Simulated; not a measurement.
# The cost of calculations on Na7Ag

The system is a crystal of composition Na7Ag. A relaxation of cell and atoms at the r²SCAN level (8 atoms, 8×8×8 k mesh) needed 90 s, on 1 thread of an Intel Xeon 6975P-C (Granite Rapids).

Starting cell: 8 atoms, space group Im-3m, edges of 7.092 Å, angles of 109.5°, 34.33 Å³ per atom. Relaxation of cell and atoms, computed with an electronic-structure code. Settings: plane waves to 500 eV with PAW; an 8×8×8 k mesh; no spin polarisation. r²SCAN took 90 s on 1 thread of an Intel Xeon 6975P-C (Granite Rapids). Result: relaxed volume 31.54 Å³/atom, no gap.

Starting cell: 8 atoms, space group Im-3m, edges of 7.016 Å, angles of 109.5°, 33.23 Å³ per atom. Relaxation of cell and atoms, run with an electronic-structure code. Settings: plane waves to 420 eV with PAW; an 8×8×8 k mesh; no spin polarisation. PBEsol took 59 s on 1 thread of an Intel Xeon Platinum 8375C (Ice Lake). Result: relaxed volume 30.36 Å³/atom, no gap.

The r²SCAN run was launched with `dft run input.yaml --threads 1 --pin off --max-ram 2560MiB --backend cpu --events-out ev --progress --plain --runs-dir out`.

Each time is the wall time of a single run on a shared host, where other jobs can slow it. The program was a development build of December 2026, and later builds may differ in speed. The results hold for the settings shown, and need not be converged.
